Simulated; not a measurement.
# How long does CCSD(T) take for C2H8InNS?

C2H8InNS (SMILES C[CH2][In]([NH2])[SH]) has 13 atoms, and is taken here as neutral and with spin multiplicity 1. A run at the CCSD(T)/def2-TZVPP level (297 basis functions) finished in 11 s, on one NVIDIA H100 GPU and 2 threads of an AMD EPYC 7R13 (Zen 3). Every run below took under a minute.

Neighbour distances include: In–S 2.40 Å, In–N 2.02 Å, In–C 2.15 Å, C–C 1.52 Å. Single points, computed with an electronic-structure code. Settings: core potential. Hardware for each run: one NVIDIA H100 GPU and 2 threads of an AMD EPYC 7R13 (Zen 3).

| Method | Basis | Energy (hartree) | Correlation energy (hartree) | HOMO–LUMO gap (eV) | Dipole (D) | Wall time | Notes |
| --- | --- | --- | --- | --- | --- | --- | --- |
| PBE-D4 | def2-TZVPP (297 functions) | −723.87156 | – | 4.12 | 2.38 | 4.4 s | also forces |
| r²SCAN-D4 | def2-TZVPP (297 functions) | −724.18024 | – | 4.67 | 2.46 | 6.0 s | also forces |
| B3LYP-D4 | def2-TZVPP (297 functions) | −724.32390 | – | 5.65 | 2.42 | 6.0 s | also forces |
| PBE0-D4 | def2-TZVPP (297 functions) | −723.92070 | – | 6.18 | – | 4.2 s |  |
| ωB97X-V | def2-TZVPP (297 functions) | −724.09457 | – | 10.34 | – | 7.0 s |  |
| B2PLYP | def2-TZVPP (297 functions) | −723.75230 | – | – | – | 6.0 s | 12 frozen orbitals |
| MP2 | def2-QZVPP (563 functions) | −722.99415 | −1.28646 | – | – | 7.0 s | 12 frozen orbitals |
| CCSD(T) | def2-TZVPP (297 functions) | −722.81496 | −1.12667 | – | – | 11 s | 12 frozen orbitals |

No ratio to PBE-D4/def2-TZVPP is drawn for the higher levels, because of different settings or a GPU on a shared host. A busy host probably lengthened these runs.

The CCSD(T)/def2-TZVPP run was launched with `dft run in.yaml --threads 2 --pin off --events-out ev --progress --plain --max-ram 22528MiB --backend cuda --devices 0, --max-vram 18GiB`.

Times are wall-clock times, each measured once on a host shared with other jobs, which makes it rough. Other jobs may have used the GPU too. The program was a development build of December 2026, and later builds may differ in speed. Unless noted, its times include a search for a lower state from other starts. Results belong to these settings; their convergence is not shown here.
